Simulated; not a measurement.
# How long does PBE0 take for BeTe2?

BeTe2 has 3 atoms, and is taken here as neutral and with spin multiplicity 3, which need not be its ground state. A run at the PBE0-D4/def2-TZVPD level (140 basis functions) needed 17 s, on 4 threads of an Arm Neoverse V2.

Neighbour distances: Be–Te 2.22 Å. Single points, run with an electronic-structure code. Settings: def2-TZVPD (140 functions); unrestricted; no search from other starts; core potential. Each one ran with 4 threads of an Arm Neoverse V2.
- PBE-D4 (started from an earlier run): 2.3 s; energy −550.79242 hartree
- r²SCAN-D4 (started from an earlier run): 60 s; energy −551.03230 hartree
- PBE0-D4: 17 s; energy −550.82682 hartree

No ratio to PBE-D4 is drawn for r²SCAN-D4 or PBE0-D4, because of different settings or a start from an earlier run.

The PBE0-D4 run was launched with `dft run in.yaml --threads 4 --pin off --events-out ev --progress --plain --max-ram 3916MiB`.

Times are wall-clock times, each measured once on a host shared with other jobs, which makes it rough. The times of the program are those of a development build of December 2026. Results belong to these settings; their convergence is not shown here.
